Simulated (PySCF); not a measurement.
# How long does HSE06 take for C7H12?

C7H12 (SMILES CCC1CC12CC2) has 19 atoms, and is taken here as neutral and with spin multiplicity 1. An NMR calculation at the HSE06/pcSseg-1 level (179 basis functions) finished in 54 s in PySCF, on 1 thread of an AMD EPYC 7B13 (Zen 3). Every run below took under a minute.

Neighbour distances: C–C 1.48 to 1.53 Å, C–H 1.08 to 1.09 Å. NMR calculations, computed with PySCF 2.14.0 (with in-house routines). Settings: density fitting.

| Method | Basis | Mean C shielding (ppm) | Mean H shielding (ppm) | HOMO–LUMO gap (eV) | Wall time | Hardware | Notes |
| --- | --- | --- | --- | --- | --- | --- | --- |
| HSE06 | pcSseg-1 (179 functions) | 168.9 | 30.78 | 8.36 | 54 s | 1 thread, AMD EPYC 7B13 (Zen 3) | also fields on a grid |
| PBE0 | pcSseg-1 (179 functions) | 169.7 | 30.78 | 9.14 | 25 s | 1 thread, Intel Xeon at 2.6 GHz | also field gradients |
| ωB97X-D | 6-311G** (198 functions) | 174.0 | 31.19 | 12.77 | 31 s | 1 thread, AMD EPYC 7B13 (Zen 3) | continuum solvent, water; also field gradients |

No ratio to HSE06/pcSseg-1 is drawn for PBE0/pcSseg-1 or ωB97X-D/6-311G**, since the runs differ in hardware or settings.

Each time is the wall time of a single run on a host shared with other jobs, which makes it rough. Results belong to these settings; their convergence is not shown here.
